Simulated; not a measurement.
CaClF: results and run times by method

The system is a crystal of composition CaClF. A run at the HSE06 level (6 atoms, 4×4×2 k mesh) took 16 s, on one NVIDIA H100 GPU and 2 threads of an AMD EPYC 7R13 (Zen 3). Every run below took under a minute.

Cell: 6 atoms, space group P4/nmm, edges of 3.867, 3.867 and 6.873 Å, angles of 90°, 17.13 Å³ per atom. Single points with forces, stress and bands on a path, computed with an electronic-structure code. Settings: no spin polarisation.

Method  Basis        k mesh  Gap (eV)  Pressure (GPa)  Largest force (eV/Å)  Wall time  Hardware                                            Notes
PBE     PAW, 420 eV  6×6×4   5.68      2.1             0.114                 3.7 s      2 threads, AMD EPYC 7R13 (Zen 3)
r²SCAN  PAW, 500 eV  6×6×4   6.29      0.0             0.001                 5.9 s      2 threads, AMD EPYC 7R13 (Zen 3)                    also fields on a grid
HSE06   PAW, 420 eV  4×4×2   7.30      0.9             0.043                 16 s       1 × NVIDIA H100 + 2 threads, AMD EPYC 7R13 (Zen 3)
PBE0    PAW, 420 eV  4×4×2   8.05      0.7             0.040                 15 s       1 × NVIDIA H100 + 2 threads, AMD EPYC 7R13 (Zen 3)

No ratio to PBE is drawn for r²SCAN, HSE06 or PBE0, since the runs differ in hardware or settings.

Starting cell: 6 atoms, space group P4/nmm, edges of 3.907, 3.907 and 6.957 Å, angles of 90°, 17.70 Å³ per atom. Relaxations of cell and atoms, computed with an electronic-structure code. Settings: a 6×6×4 k mesh; no spin polarisation. Each run used 2 threads of an AMD EPYC 7R13 (Zen 3).

Method  Basis        Relaxed volume (Å³/atom)  Gap (eV)  Wall time  Notes
PBEsol  PAW, 420 eV  16.67                     5.52      13 s
r²SCAN  PAW, 500 eV  17.13                     6.29      21 s       also fields on a grid

No ratio is drawn from the two times, since the runs differ in settings.

The r²SCAN (relaxation) run was launched with:
    dft run input.yaml --threads 2 --pin off --max-ram 29491MiB --backend cpu --events-out ev --progress --plain --runs-dir out

Times are wall-clock times, each measured once on a shared host, where other jobs can slow it. Other jobs may have used the GPU too. The program was a development build of December 2026, and later builds may differ in speed. Gaps are read on the k mesh, which can miss the band edges. The results hold for the settings shown, and need not be converged.
